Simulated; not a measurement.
# C5H12Si: results and run times by method

C5H12Si has 18 atoms, and is taken here with a charge of −1 and with spin multiplicity 2. A run at the CCSD(T)/def2-SVP level (148 basis functions) took 72 s, on 8 threads of an Arm Neoverse V2. Every run below took under five minutes.

Neighbour distances: Si–C 1.80 to 1.94 Å, C–C 1.43 Å, C–H 1.10 to 1.11 Å. Single points, run with an electronic-structure code. Settings: def2-SVP (148 functions); unrestricted. Each one ran with 8 threads of an Arm Neoverse V2.

| Method | Energy (hartree) | Correlation energy (hartree) | Wall time | Notes |
| --- | --- | --- | --- | --- |
| BLYP | −486.82083 | – | 2.4 s |  |
| PBE | −486.53009 | – | 2.2 s |  |
| r²SCAN | −486.81826 | – | 4.2 s |  |
| HF | −484.95968 | – | 1.2 s |  |
| B3LYP | −486.99539 | – | 2.4 s |  |
| PBE0-D4 | −486.61812 | – | 2.4 s |  |
| ωB97M-V | −486.81705 | – | 8.7 s |  |
| B2PLYP | −486.58806 | – | 2.9 s | 10 frozen orbitals |
| MP2 | −485.77314 | −0.81347 | 1.4 s | 10 frozen orbitals |
| RPA@PBE | −486.30821 | −1.39544 | 5.1 s | 10 frozen orbitals |
| CCSD(T) | −485.88394 | −0.92427 | 72 s | 10 frozen orbitals |

No ratio to PBE is drawn for the higher levels, because of different settings or searches for a lower state. MP2 gives 88 % of the correlation energy of CCSD(T).

The CCSD(T) run was launched with `dft run molecule.yaml --threads 8 --pin off --max-ram 17400MiB --events-out events.jsonl --progress --plain --runs-dir runs`.

Times are wall-clock times, each measured once on a shared host, where other jobs can slow it. The times of the program are those of a development build of December 2026. Unless noted, its times include a search for a lower state from other starts. Results belong to these settings; their convergence is not shown here.
